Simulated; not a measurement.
# The cost of calculations on ZrIr2Zn

The system is a crystal of composition ZrIr2Zn. A relaxation of cell and atoms at the r²SCAN level (4 atoms, 12×12×12 k mesh) needed 1.7 min, on 1 thread of an Arm Neoverse V2. Every run below took under five minutes.

Starting cell: 4 atoms, space group Fm-3m, edges of 4.487 Å, angles of 60°, 15.97 Å³ per atom. Relaxations of cell and atoms, run with an electronic-structure code. Settings: a 12×12×12 k mesh; no spin polarisation.

| Method | Basis | Relaxed volume (Å³/atom) | Gap (eV) | Wall time | Hardware |
| --- | --- | --- | --- | --- | --- |
| PBE | PAW, 420 eV | 15.95 | none | 38 s | 1 thread, Arm Neoverse V1 |
| r²SCAN | PAW, 500 eV | 15.65 | none | 1.7 min | 1 thread, Arm Neoverse V2 |

No ratio is drawn from the two times, since the runs differ in hardware and settings.

The r²SCAN run was launched with `dft run input.yaml --threads 1 --pin off --max-ram 2560MiB --backend cpu --events-out ev --progress --plain --runs-dir out`.

Each time is the wall time of a single run on a shared host, where other jobs can slow it. The program was a development build of December 2026, and later builds may differ in speed. Results belong to these settings; their convergence is not shown here.
